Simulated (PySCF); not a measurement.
# C4H6Cl at 6 levels of theory: results, times and hardware

C4H6Cl (SMILES Cl[CH-]C1CC1) has 11 atoms, and is taken here with a charge of −1 and with spin multiplicity 1. A run at the PBE0/def2-SVP level (104 basis functions) needed 42 s in PySCF, on 1 thread of an Intel Xeon at 2.7 GHz. Every run below took under five minutes.

Neighbour distances: C–Cl 1.86 Å, C–C 1.50 to 1.52 Å, C–H 1.08 to 1.12 Å. Single points with forces, run with PySCF 2.14.0. Hardware for each run: 1 thread of an Intel Xeon at 2.7 GHz.

| Method | Basis | Energy (hartree) | HOMO–LUMO gap (eV) | Wall time | Notes |
| --- | --- | --- | --- | --- | --- |
| PBE | cc-pVDZ (104 functions) | −615.75620 | 2.67 | 55 s |  |
| SVWN5 | def2-SVP (104 functions) | −612.94469 | 2.48 | 27 s |  |
| r²SCAN | 6-31G** (104 functions) | −616.00201 | 3.85 | 79 s |  |
| HF | def2-SVP (104 functions) | −614.08849 | 10.63 | 11 s |  |
| B3LYP | 6-31G* (91 functions) | −616.13923 | 5.05 | 45 s | Cartesian functions |
| PBE0 | def2-SVP (104 functions) | −615.55091 | 4.65 | 42 s |  |

At the same numerical settings on the same kind of machine, PBE0/def2-SVP took about 1.5 times as long as SVWN5/def2-SVP. No ratio to SVWN5/def2-SVP is drawn for r²SCAN/6-31G** or B3LYP/6-31G*, since the runs differ in settings. The highest filled level lies above zero in at least one run, where the extra charge is then held only by the finite basis.

The PBE0/def2-SVP run was launched with `OMP_NUM_THREADS=1 python input.py`.

Each time is the wall time of a single run on a host shared with other jobs, which makes it rough. The results hold for the settings shown, and need not be converged.
